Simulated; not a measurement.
# SbTe4 at 8 levels of theory: results, times and hardware

SbTe4 has 5 atoms, and is taken here as neutral and with spin multiplicity 4, which need not be its ground state. A run at the CCSD(T)/def2-SVP level (130 basis functions) finished in 2.3 min, on 4 threads of an Intel Xeon 6975P-C (Granite Rapids), building on an earlier run.

Neighbour distances: Te–Te 2.69 to 3.24 Å, Sb–Te 2.74 to 2.79 Å. Single points, run with an electronic-structure code. Settings: unrestricted; no search from other starts. Hardware for each run: 4 threads of an Intel Xeon 6975P-C (Granite Rapids).

| Method | Basis | Energy (hartree) | Correlation energy (hartree) | Wall time | Notes |
| --- | --- | --- | --- | --- | --- |
| PBE-D4 | def2-TZVP (250 functions) | −1312.47129 | – | 5.0 s | core potential; started from an earlier run |
| r²SCAN-D4 | def2-TZVP (250 functions) | −1312.99068 | – | 9.0 s | core potential; started from an earlier run |
| HF | STO-3G (135 functions) | −32440.04598 | – | 8.0 s |  |
| B3LYP-D4 | def2-TZVP (250 functions) | −1312.92170 | – | 13 s | core potential; started from an earlier run |
| BHLYP-D4 | def2-TZVP (250 functions) | −1312.18433 | – | 13 s | core potential; started from an earlier run |
| PBE0-D4 | def2-TZVP (250 functions) | −1312.53129 | – | 14 s | core potential; started from an earlier run |
| MP2 | def2-TZVP (250 functions) | −1309.51026 | −2.13286 | 19 s | 20 frozen orbitals; core potential; started from an earlier run |
| CCSD(T) | def2-SVP (130 functions) | −1307.93280 | −0.60689 | 2.3 min | 20 frozen orbitals; core potential; started from an earlier run |

No ratio to PBE-D4/def2-TZVP is drawn for the higher levels, because of different settings or a start from an earlier run.

The CCSD(T)/def2-SVP run was launched with `dft run in.yaml --threads 4 --pin off --events-out ev --progress --plain --max-ram 8704MiB`.

Times are wall-clock times, each measured once on a host shared with other jobs, which makes it rough. The times of the program are those of a development build of December 2026. The results hold for the settings shown, and need not be converged.
